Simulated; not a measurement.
# C4H6S2 at 3 levels of theory: results, times and hardware

C4H6S2 (SMILES SC=CC=CS) has 12 atoms, and is taken here as neutral and with spin multiplicity 1. A run at the CCSD(T)/def2-SVP level (122 basis functions) finished in 21 s, on 2 threads of an Arm Neoverse V2. Every run below took under a minute.

Neighbour distances: C–S 1.76 Å, C–C 1.35 to 1.45 Å, S–H 1.35 Å, C–H 1.09 to 1.10 Å. Single points, run with an electronic-structure code. Each one ran with 2 threads of an Arm Neoverse V2.
- MP2 (def2-TZVPP, 292 functions; 14 frozen orbitals): 12 s; energy −951.05809 hartree, correlation energy −0.99962 hartree
- CCSD(T) (def2-SVP, 122 functions; 14 frozen orbitals): 21 s; energy −950.50302 hartree, correlation energy −0.89408 hartree

No ratio is drawn from the two times, since the runs differ in settings.

Another geometry was used too. Neighbour distances: C–S 1.74 to 1.75 Å, C–C 1.34 to 1.43 Å, S–H 1.33 Å, C–H 1.08 Å. Single point, run with an electronic-structure code. Settings: def2-SVP (122 functions); no search from other starts. r²SCAN-D4 took 2.5 s on 2 threads of an Arm Neoverse V2. Result: energy −951.86667 hartree, HOMO–LUMO gap 3.32 eV.

The CCSD(T)/def2-SVP run was launched with `dft run input.yaml --threads 2 --pin off --max-ram 5220MiB --events-out events.jsonl --progress --plain --runs-dir runs`.

Times are wall-clock times, each measured once on a host shared with other jobs, which makes it rough. The times of the program are those of a development build of December 2026. Unless noted, its times include a search for a lower state from other starts. The results hold for the settings shown, and need not be converged.
